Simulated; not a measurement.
# NaCd16Si15P32 at 2 levels of theory: results, times and hardware

The system is a supercell of composition NaCd16Si15P32 with a charge of −2 per cell. A run at the HSE06 level (64 atoms, 1×1×1 shifted k mesh) took 66 s, on one NVIDIA GB300 GPU and 8 threads of an Arm Neoverse V2. Every run below took under five minutes.

Cell: 64 atoms, edges of 11.289, 11.289 and 10.501 Å, angles of 90°, 20.91 Å³ per atom. Single point with forces, populations and analysis of states, run with an electronic-structure code. Settings: plane waves to 420 eV with PAW; a 1×1×1 shifted k mesh; spin-polarised; symmetry off. HSE06 took 66 s on one NVIDIA GB300 GPU and 8 threads of an Arm Neoverse V2. Result: largest force 0.303 eV/Å.

At one k point in this cell, the results of HSE06 may be off.

Starting cell: 64 atoms, edges of 11.289, 11.289 and 10.501 Å, angles of 90°, 20.91 Å³ per atom. Its atoms' positions may differ from those above. Relaxation of the atoms, computed with an electronic-structure code. Further output: populations. Settings: plane waves to 420 eV with PAW; a 1×1×1 shifted k mesh; spin-polarised; symmetry off. PBEsol took 19 s on one NVIDIA GB300 GPU and 8 threads of an Arm Neoverse V2. Result: gap 0.31 eV, net moment 1.00 μB.

The HSE06 run was launched with `dft run in.yaml --threads 8 --pin off --max-ram 118750MiB --runs-dir r --events-out ev --progress --plain --backend cuda --devices 0,`.

Times are wall-clock times, each measured once on a shared host, where other jobs can slow it. Other jobs may have used the GPU too. The program was a development build of December 2026, and later builds may differ in speed. With spin, its times can include a search for a lower state. Gaps lie between the cell's highest filled and lowest empty level on the k mesh. The results hold for the settings shown, and need not be converged.
